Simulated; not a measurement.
# The cost of calculations on C4H6GeS2

C4H6GeS2 (SMILES [SH][GeH2][c]1cccs1) has 13 atoms, and is taken here as neutral and with spin multiplicity 3, which need not be its ground state. A run at the PBE0/def2-SVPD level (220 basis functions) took 38 s, on 4 threads of an Arm Neoverse V1. Every run below took under a minute.

Neighbour distances include: Ge–S 2.23 Å, Ge–C 1.93 Å, C–S 1.71 to 1.73 Å, C–C 1.37 to 1.42 Å. Single point, computed with an electronic-structure code. Settings: def2-SVPD (220 functions); unrestricted. PBE0 took 38 s on 4 threads of an Arm Neoverse V1. Result: energy −3027.97324 hartree.

Another geometry was used too. Neighbour distances include: Ge–S 2.21 Å, Ge–C 1.94 Å, C–S 1.71 to 1.73 Å, C–C 1.36 to 1.41 Å. Single point, run with an electronic-structure code. Settings: def2-SVP (154 functions); unrestricted; no search from other starts. r²SCAN-D4 took 6.9 s on 4 threads of an Arm Neoverse V1. Result: energy −3028.53140 hartree.

The PBE0/def2-SVPD run was launched with `dft run input.yaml --threads 4 --pin off --max-ram 7830MiB --events-out events.jsonl --progress --plain --runs-dir runs`.

Times are wall-clock times, each measured once on a host shared with other jobs, which makes it rough. The program was a development build of December 2026, and later builds may differ in speed. Unless noted, its times include a search for a lower state from other starts. Results belong to these settings; their convergence is not shown here.
